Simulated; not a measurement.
CdBr2: results and run times by method

CdBr2 has 3 atoms, and is taken here with a charge of +1 and with spin multiplicity 2. A run at the CCSD(T)/def2-SVP level (95 basis functions) took 58 s, on 4 threads of an Arm Neoverse V1, building on an earlier run.

Neighbour distances: Cd–Br 2.45 Å. Single points, computed with an electronic-structure code. Settings: unrestricted; no search from other starts; core potential; started from an earlier run. Each one ran with 4 threads of an Arm Neoverse V1.

Method      Basis                      Energy (hartree)  Correlation energy (hartree)  Wall time  Notes
PBE-D4      def2-TZVP (136 functions)  −5315.05467       –                             8.5 s
revPBE-D4   def2-TZVP (136 functions)  −5315.43756       –                             9.0 s
r²SCAN-D4   def2-TZVP (136 functions)  −5315.84396       –                             88 s
B3LYP-D4    def2-TZVP (136 functions)  −5315.92783       –                             40 s
PBE0-D4     def2-TZVP (136 functions)  −5315.21014       –                             17 s
r²SCANh-D4  def2-TZVP (136 functions)  −5315.82357       –                             2.1 min
MP2         def2-TZVP (136 functions)  −5312.46417       −0.99741                      29 s       18 frozen orbitals
RPA@PBE     def2-TZVP (136 functions)  −5312.85164       −1.46767                      31 s       18 frozen orbitals
CCSD(T)     def2-SVP (95 functions)    −5311.59839       −0.80186                      58 s       18 frozen orbitals

No ratio to PBE-D4/def2-TZVP is drawn for the higher levels, because of different settings or a start from an earlier run.

The CCSD(T)/def2-SVP run was launched with:
    dft run in.yaml --threads 4 --pin off --events-out ev --progress --plain --max-ram 3916MiB

Each time is the wall time of a single run on a host shared with other jobs, which makes it rough. The program was a development build of December 2026, and later builds may differ in speed. Results belong to these settings; their convergence is not shown here.
